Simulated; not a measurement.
# Sn2H4F2 at 4 levels of theory: results, times and hardware

Sn2H4F2 (SMILES [F][SnH]([F])[SnH3]) has 8 atoms, and is taken here as neutral and with spin multiplicity 1. A run at the CCSD(T)/def2-SVP level (100 basis functions) needed 11 s, on 2 threads of an Intel Xeon Platinum 8488C (Sapphire Rapids). Every run below took under a minute.

Neighbour distances: Sn–Sn 2.80 Å, Sn–F 1.95 Å, Sn–H 1.71 to 1.72 Å. Single points, run with an electronic-structure code. Settings: core potential. Hardware for each run: 2 threads of an Intel Xeon Platinum 8488C (Sapphire Rapids).

| Method | Basis | Energy (hartree) | Correlation energy (hartree) | HOMO–LUMO gap (eV) | Dipole (D) | Wall time | Notes |
| --- | --- | --- | --- | --- | --- | --- | --- |
| PBE0 | def2-TZVPD (228 functions) | −630.65615 | – | 6.74 | 4.46 | 7.2 s | also forces |
| MP2 | def2-TZVPP (218 functions) | −629.21241 | −1.16044 | – | – | 4.5 s | 10 frozen orbitals |
| CCSD(T) | def2-SVP (100 functions) | −628.41994 | −0.65005 | – | – | 11 s | 10 frozen orbitals |

No ratio to PBE0/def2-TZVPD is drawn for MP2/def2-TZVPP or CCSD(T)/def2-SVP, since the runs differ in settings.

Another geometry was used too. Neighbour distances: Sn–Sn 2.77 Å, Sn–F 1.97 Å, Sn–H 1.69 to 1.75 Å. Single point, run with an electronic-structure code. Settings: def2-SVP (100 functions); no search from other starts; core potential. r²SCAN-D4 took 1.4 s on 2 threads of an Intel Xeon Platinum 8488C (Sapphire Rapids). Result: energy −630.63172 hartree.

The CCSD(T)/def2-SVP run was launched with `dft run input.yaml --threads 2 --pin off --max-ram 4350MiB --events-out events.jsonl --progress --plain --runs-dir runs`.

Each time is the wall time of a single run on a host shared with other jobs, which makes it rough. The program was a development build of December 2026, and later builds may differ in speed. Unless noted, its times include a search for a lower state from other starts. The results hold for the settings shown, and need not be converged.
